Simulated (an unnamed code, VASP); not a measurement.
# How long does HSE06 take for HgSe?

The system is a crystal of composition HgSe. A run at the HSE06 level (4 atoms, 6×6×2 k mesh) needed 46 s in the unnamed code, on 4 threads of an Arm Neoverse N1.

Cell: 4 atoms, space group P6_3/mmc, edges of 4.542, 4.542 and 6.533 Å, angles of 90°, 90° and 120°, 29.18 Å³ per atom. Single points with forces and stress, computed with the unnamed code. Settings: no spin polarisation.
- PBE (plane waves to 420 eV with PAW; 6×6×4 mesh): 2.6 s on 4 threads of an Arm Neoverse N1; no gap, pressure 1.7 GPa
- r²SCAN (plane waves to 500 eV with PAW; 6×6×4 mesh): 6.6 s on 2 threads of an Arm Neoverse V1; no gap, pressure 0.0 GPa
- HSE06 (plane waves to 420 eV with PAW; 6×6×2 mesh): 46 s on 4 threads of an Arm Neoverse N1; gap 0.14 eV, pressure 0.0 GPa

No ratio to PBE is drawn for r²SCAN or HSE06, since the runs differ in hardware or settings.

Starting cell: 4 atoms, space group P6_3/mmc, edges of 4.076, 4.076 and 6.920 Å, angles of 90°, 90° and 120°, 24.89 Å³ per atom. Relaxation of cell and atoms, computed with VASP 6.6.1. Settings: plane waves to 600 eV with PAW (Hg, Se); a 6×6×4 k mesh; no spin polarisation; r²SCAN with 1 MPI rank on an Intel Xeon 6975P-C (Granite Rapids). Result: relaxed volume 24.31 Å³/atom, no gap.

The HSE06 run was launched with `dft run input.yaml --threads 4 --pin off --max-ram 3686MiB --backend cpu --events-out ev --progress --plain --runs-dir out`.

Each time is the wall time of a single run on a shared host, where other jobs can slow it. The unnamed code was a development build of December 2026, and later builds may differ in speed. Gaps are read on the k mesh, which can miss the band edges. The results hold for the settings shown, and need not be converged.
